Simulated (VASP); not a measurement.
# Sr8ZrTi7O24 at 2 levels of theory: results, times and hardware

The system is a periodic cell of composition Sr8ZrTi7O24. A run at the r²SCAN level (40 atoms, 1×1×1 shifted k mesh) took 35 min in VASP, with 1 MPI rank on an Intel Xeon Platinum 8259CL (Cascade Lake).

Cell: 40 atoms, edges of 7.844 Å, angles of 90°, 12.06 Å³ per atom. Single points with forces and stress, computed with VASP 6.6.1. Settings: plane waves to 520 eV with PAW (O, Sr_sv, Ti_sv, Zr_sv); a 1×1×1 shifted k mesh; no spin polarisation; symmetry off. Each one ran with 1 MPI rank on an Intel Xeon Platinum 8259CL (Cascade Lake).
- PBEsol: 15 min; gap 2.86 eV, pressure 0.8 GPa, largest force 0.153 eV/Å
- r²SCAN (also fields on a grid): 35 min; gap 3.31 eV, pressure 3.4 GPa, largest force 0.241 eV/Å

No ratio is drawn from the two times, since the runs differ in settings. From PBEsol to r²SCAN the gap goes from 2.86 to 3.31 eV. The time of r²SCAN includes a first step with PBE, which took 11 min.

Each step of the r²SCAN run was launched with `mpirun -np 1 vasp_std > vasp.out`.

Times are wall-clock times, each measured once on a host shared with other jobs, which makes it rough. Gaps are read on the k mesh, which can miss the band edges. The 1×1×1 mesh is coarse, and a denser one would cost more. The results hold for the settings shown, and need not be converged.
